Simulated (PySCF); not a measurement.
# How long does PBE0 take for C5H6O2?

C5H6O2 (SMILES C=CC1OCC1=O) has 13 atoms, and is taken here as neutral and with spin multiplicity 1. An NMR calculation at the PBE0/pcSseg-1 level (149 basis functions) took 24 s in PySCF, on 1 thread of an Arm Neoverse N1. Every run below took under five minutes.

Neighbour distances: C–O 1.19 to 1.43 Å, C–C 1.33 to 1.54 Å, C–H 1.09 to 1.11 Å. NMR calculation, computed with PySCF 2.14.0 (with in-house routines). Settings: pcSseg-1 (149 functions); density fitting. PBE0 took 24 s on 1 thread of an Arm Neoverse N1. Result: mean C shielding 51.6 ppm, mean H shielding 25.59 ppm, HOMO–LUMO gap 6.22 eV.

The geometry is the same as above. Single point, computed with PySCF 2.14.0 (with in-house routines). Settings: def2-TZVP (253 functions); density fitting. M06-2X took 61 s on 1 thread of an Arm Neoverse N1. Result: energy −344.50583 hartree, HOMO–LUMO gap 8.54 eV, dipole 1.05 D.

Each time is the wall time of a single run on a host shared with other jobs, which makes it rough. The results hold for the settings shown, and need not be converged.
